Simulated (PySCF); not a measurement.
# What PBE and CCSD(T) cost for PH3O

PH3O has 5 atoms, and is taken here as neutral and with spin multiplicity 1. A run at the CCSD(T)/def2-QZVPP level (217 basis functions) needed 6.7 min in PySCF, on 1 thread of an Intel Xeon 6975P-C (Granite Rapids).

Neighbour distances: P–O 1.65 Å, P–H 1.43 Å, O–H 0.96 Å. Single points, computed with PySCF 2.14.0. Settings: density fitting. Hardware for each run: 1 thread of an Intel Xeon 6975P-C (Granite Rapids).

| Method | Basis | Energy (hartree) | Correlation energy (hartree) | HOMO–LUMO gap (eV) | Dipole (D) | Wall time | Notes |
| --- | --- | --- | --- | --- | --- | --- | --- |
| PBE-D4 | def2-TZVPP (115 functions) | −418.18373 | – | 5.04 | 1.96 | 4.2 s |  |
| SVWN5 | def2-TZVPP (115 functions) | −416.60688 | – | 4.91 | 2.06 | 2.5 s |  |
| r²SCAN-D4 | def2-TZVPP (115 functions) | −418.35839 | – | 5.69 | 2.03 | 5.7 s |  |
| B3LYP-D4 | def2-TZVPP (115 functions) | −418.45223 | – | 6.73 | 1.96 | 3.3 s |  |
| PBE0-D4 | def2-TZVPP (115 functions) | −418.21364 | – | 7.21 | 2.03 | 3.6 s |  |
| ωB97M-V | def2-TZVPP (115 functions) | −418.37407 | – | 11.23 | 1.93 | 17 s |  |
| B2PLYP | def2-TZVPP (115 functions) | −418.25060 | – | – | – | 3.3 s | 6 frozen orbitals |
| CCSD(T) | def2-TZVPP (115 functions) | −417.83768 | −0.44062 | – | – | 25 s | 6 frozen orbitals |
| CCSD(T) | def2-QZVPP (217 functions) | −417.88187 | −0.47067 | – | – | 6.7 min | 6 frozen orbitals |

On like hardware and at like settings, ωB97M-V/def2-TZVPP took about 4.1 times as long as PBE-D4/def2-TZVPP, B2PLYP/def2-TZVPP about 0.78 times and CCSD(T)/def2-TZVPP about 6.0 times. A ratio under one can come from fewer iterations or a quieter host. No ratio to PBE-D4/def2-TZVPP is drawn for CCSD(T)/def2-QZVPP, since the runs differ in settings.

Another geometry was used too. Neighbour distances: P–O 1.78 Å, P–H 1.45 Å, O–H 0.98 Å. Single point, computed with PySCF 2.14.0. Settings: jun-cc-pV(D+d)Z (60 functions). G₀W₀@BLYP took 7.5 s on 1 thread of an Arm Neoverse V1. Result: HOMO–LUMO gap 10.60 eV.

The GW gap is that between quasiparticle levels.

The CCSD(T)/def2-QZVPP run was launched with `python input.py`.

Times are wall-clock times, each measured once on a host shared with other jobs, which makes it rough. The results hold for the settings shown, and need not be converged.
